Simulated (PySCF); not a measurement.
# C5H7F2NOSi at 2 levels of theory: results, times and hardware

C5H7F2NOSi (SMILES N#CC1(C(F)F)CCO[SiH2]1) has 17 atoms, and is taken here as neutral and with spin multiplicity 1. An NMR calculation at the PBE0/pcSseg-1 level (212 basis functions) finished in 36 s in PySCF, on 1 thread of an Intel Xeon 6975P-C (Granite Rapids).

Neighbour distances include: Si–O 1.67 Å, Si–C 1.95 Å, C–F 1.35 Å, C–O 1.41 Å. NMR calculations, computed with PySCF 2.14.0 (with in-house routines). Settings: pcSseg-1 (212 functions); density fitting. Hardware for each run: 1 thread of an Intel Xeon 6975P-C (Granite Rapids).
- KT2: 48 s; mean C shielding 107.2 ppm, mean H shielding 26.94 ppm, HOMO–LUMO gap 5.83 eV
- PBE0 (continuum solvent, dichloromethane): 36 s; mean C shielding 106.7 ppm, mean H shielding 26.98 ppm, HOMO–LUMO gap 8.15 eV

No ratio is drawn from the two times, since the runs differ in settings.

Times are wall-clock times, each measured once on a host shared with other jobs, which makes it rough. Results belong to these settings; their convergence is not shown here.
